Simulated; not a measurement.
# CH3F3SSn: results and run times by method

CH3F3SSn (SMILES F[CH2][Sn]([F])([F])[SH]) has 9 atoms, and is taken here as neutral and with spin multiplicity 1. A run at the r²SCAN-D4/def2-SVP level (115 basis functions) took 1.8 s, on 2 threads of an AMD EPYC 9B14 (Zen 4). Every run below took under ten seconds.

Neighbour distances include: Sn–S 2.44 Å, Sn–F 2.02 Å, Sn–C 2.32 Å, C–F 1.34 Å. Single points, computed with an electronic-structure code. Hardware for each run: 2 threads of an AMD EPYC 9B14 (Zen 4).
- r²SCAN-D4 (def2-SVP, 115 functions; no search from other starts; core potential): 1.8 s; energy −951.49372 hartree, HOMO–LUMO gap 3.56 eV
- HF (STO-3G, 59 functions): 0.48 s; energy −6689.73952 hartree

No cost ratio is given, since the runs differ in settings.

The r²SCAN-D4/def2-SVP run was launched with `dft run input.yaml --threads 2 --pin off --max-ram 5220MiB --events-out events.jsonl --progress --plain --runs-dir runs`.

Times are wall-clock times, each measured once on a shared host, where other jobs can slow it. The times of the program are those of a development build of December 2026. Unless noted, its times include a search for a lower state from other starts. The results hold for the settings shown, and need not be converged.
